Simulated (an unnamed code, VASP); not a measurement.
# The cost of calculations on LuAs3N4

The system is a crystal of composition LuAs3N4. A relaxation of cell and atoms at the r²SCAN+rVV10 level (8 atoms, 6×6×6 k mesh) took 58 s in the unnamed code, on 4 threads of an Arm Neoverse V1.

Starting cell: 8 atoms, space group I-42m, edges of 5.093 Å, angles of 109.5°, 109.5° and 109.4°, 12.72 Å³ per atom. Relaxation of cell and atoms, run with the unnamed code. Settings: plane waves to 500 eV with PAW; a 6×6×6 k mesh; no spin polarisation. r²SCAN+rVV10 took 58 s on 4 threads of an Arm Neoverse V1. Result: relaxed volume 12.77 Å³/atom, no gap.

The cell is the same as at the start above. Single point with forces and stress, computed with VASP 6.6.1. Settings: plane waves to 600 eV with PAW (As, Lu, N); a 6×6×6 k mesh; no spin polarisation; PBEsol. Result: no gap, pressure 0.9 GPa, largest force 0.161 eV/Å.

The r²SCAN+rVV10 run was launched with `dft run input.yaml --threads 4 --pin off --max-ram 4608MiB --backend cpu --events-out ev --progress --plain --runs-dir out`.

Times are wall-clock times, each measured once on a host shared with other jobs, which makes it rough. The times of the unnamed code are those of a development build of December 2026. Results belong to these settings; their convergence is not shown here.
